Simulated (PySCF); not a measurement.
[The picture that belongs here is missing.]

*CH₃I, SMILES `CI`. Leading natural transition orbital pair of T₃ (TDA triplet states); the surfaces enclose about 78 % of each orbital's density.*

Computed with PySCF, HF/def2-SVP, geometry: GFN2-xTB. Core potentials replace the inner electrons of I.

The calculation's input:

```python
import numpy as np
from pyscf import gto, scf, dft, tdscf
from pyscf.scf import atom_ks, atom_hf
from scipy.linalg import block_diag

def solve(mol, dm0=None, hcore=None):
    mf = scf.UHF(mol) if mol.spin else scf.RHF(mol)
    mf = mf.density_fit(auxbasis='def2-universal-jkfit')
    mf.conv_tol, mf.max_cycle = 1e-9, 80
    if hcore is not None:
        mf.get_hcore = lambda *args: hcore
    mf.kernel(dm0)
    if not mf.converged:
        mf = mf.newton().run(mf.mo_coeff, mf.mo_occ, max_cycle=30)
    assert mf.converged, 'SCF not converged'
    return mf

mol = gto.M(atom='''
C     -1.81554     0.00001     0.00000
I      0.32744     0.00000     0.00000
H     -2.15370    -0.33650     0.97177
H     -2.15370     1.00981    -0.19448
H     -2.15369    -0.67335    -0.77729
''', basis='def2-svp', ecp={'I': 'def2-svp'}, charge=0, spin=0, verbose=4)
mf = solve(mol)
td = mf.TDA()
td.nstates, td.singlet, td.conv_tol = 4, False, 1e-5
td.kernel()
td.analyze()
x, y = np.array([p[0] for p in td.xy]), np.array([p[1] + 0 * p[0] for p in td.xy])
f, mu = np.zeros(len(td.e)), np.zeros((len(td.e), 3))
nto = [td.get_nto(state=i + 1, verbose=4) for i in range(len(td.e))]
# spherically averaged free atoms, for the promolecule
atm = scf.atom_hf.get_atm_nrhf(mol)
pro = block_diag(*[(atm[a[0]][2] * atm[a[0]][3]) @ atm[a[0]][2].T for a in mol._atom])
np.savez('result.npz', e=td.e, f=f, ok=td.converged, w=[n[0] for n in nto], nto=[n[1] for n in nto], x=x, y=y, c=mf.mo_coeff, occ=mf.mo_occ, eps=mf.mo_energy, pro=pro, mu=mu)
```

Launched as:

```sh
OMP_NUM_THREADS=1 python input.py
```

7.2 s on 1 thread of Intel(R) Xeon(R) Processor @ 2.30GHz, on a shared host, peak memory 0.24 GiB

Question: Give its energy, strength and character.

Answer: 6.14 eV (202 nm); the leading pair carries 99 %; hole on I2 (58 %) and C1 (33 %), electron on I2 (57 %) and C1 (34 %); their centroids lie 0.1 Å apart. In canonical orbitals it is mainly HOMO−2 → LUMO (89 %). The HOMO–LUMO gap is 12.73 eV.
